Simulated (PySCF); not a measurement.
# C4HF2S2 at 2 levels of theory: results, times and hardware

C4HF2S2 (SMILES Fc1cc([S-])sc1F) has 9 atoms, and is taken here with a charge of −1 and with spin multiplicity 1. An NMR calculation at the PBE0/pcSseg-1 level (155 basis functions) needed 34 s in PySCF, on 1 thread of an Arm Neoverse N1. Every run below took under a minute.

Neighbour distances: C–S 1.67 to 1.80 Å, C–F 1.36 Å, C–C 1.36 to 1.40 Å, C–H 1.07 Å. NMR calculations with field gradients, run with PySCF 2.14.0 (with in-house routines). Settings: density fitting. Each one ran with 1 thread of an Arm Neoverse N1.

| Method | Basis | Mean C shielding (ppm) | Mean H shielding (ppm) | HOMO–LUMO gap (eV) | Wall time | Notes |
| --- | --- | --- | --- | --- | --- | --- |
| LC-ωPBE | 3-21G (82 functions) | 84.2 | 27.51 | 9.44 | 13 s | continuum solvent, acetonitrile |
| PBE0 | pcSseg-1 (155 functions) | 46.8 | 26.14 | 4.69 | 34 s | also a triplet excitation and fields on a grid |

No ratio is drawn from the two times, since the runs differ in settings.

Times are wall-clock times, each measured once on a host shared with other jobs, which makes it rough. The results hold for the settings shown, and need not be converged.
